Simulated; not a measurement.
# CH2BO: results and run times by method

CH2BO (SMILES [BH2-]1[C]O1) has 5 atoms, and is taken here with a charge of −1 and with spin multiplicity 1. A run at the r²SCAN-D4/def2-SVPD level (79 basis functions) finished in 1.4 s, on 1 thread of an Arm Neoverse V1. Every run below took under ten seconds.

Neighbour distances: C–O 1.31 Å, B–O 1.51 Å, B–C 1.56 Å, B–H 1.23 Å. Single points, run with an electronic-structure code. Each run used 1 thread of an Arm Neoverse V1.

| Method | Basis | Energy (hartree) | Wall time | Notes |
| --- | --- | --- | --- | --- |
| r²SCAN-D4 | def2-SVPD (79 functions) | −139.14111 | 1.4 s | no search from other starts |
| HF | STO-3G (17 functions) | −136.57040 | 0.08 s |  |

No ratio is drawn from the two times, since the runs differ in settings.

The r²SCAN-D4/def2-SVPD run was launched with `dft run input.yaml --threads 1 --pin off --max-ram 2610MiB --events-out events.jsonl --progress --plain --runs-dir runs`.

Times are wall-clock times, each measured once on a host shared with other jobs, which makes it rough. The times of the program are those of a development build of December 2026. Unless noted, its times include a search for a lower state from other starts. The results hold for the settings shown, and need not be converged.
